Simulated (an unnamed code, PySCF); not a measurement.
How long does CCSD(T) take for C2H4NaO?

C2H4NaO has 8 atoms, and is taken here with a charge of +1 and with spin multiplicity 1. A run at the CCSD(T)/def2-TZVP level (149 basis functions) took 68 s in the unnamed code, on 1 thread of an AMD EPYC (Zen 3).

Neighbour distances: Na–O 2.14 Å, C–O 1.22 Å, C–C 1.48 Å, C–H 1.10 to 1.11 Å. Single points, computed with PySCF 2.14.0 (with in-house routines). Settings: def2-TZVP (149 functions); density fitting. Each run used 1 thread of an Arm Neoverse N1.

Method         Energy (hartree)  HOMO–LUMO gap (eV)
BLYP-D3(BJ)    −315.98414        4.26
BP86-D3(BJ)    −316.03269        4.24
r²SCAN-D3(BJ)  −315.90891        4.79
HF             −314.69923        12.88
B3LYP-D3(BJ)   −316.04737        6.50
PBE0-D3(BJ)    −315.74626        7.01

Another geometry was used too. Neighbour distances: Na–O 2.13 Å, C–O 1.23 Å, C–C 1.49 Å, C–H 1.09 to 1.10 Å. Single points, run with the unnamed code. Each run used 1 thread of an AMD EPYC (Zen 3).

Method   Basis                       Energy (hartree)  Correlation energy (hartree)  HOMO–LUMO gap (eV)  Wall time  Notes
PBE0     def2-TZVPD (185 functions)  −315.74336        –                             6.94                11 s       also forces
CCSD(T)  def2-TZVP (149 functions)   −315.46251        −0.76334                      –                   68 s       4 frozen orbitals

No ratio is drawn from the two times, since the runs differ in settings.

The CCSD(T)/def2-TZVP run was launched with:
    dft run input.yaml --threads 1 --pin off --max-ram 2610MiB --events-out events.jsonl --progress --plain --runs-dir runs

Each time is the wall time of a single run on a host shared with other jobs, which makes it rough. The unnamed code was a development build of December 2026, and later builds may differ in speed. Unless noted, its times include a search for a lower state from other starts. Results belong to these settings; their convergence is not shown here.
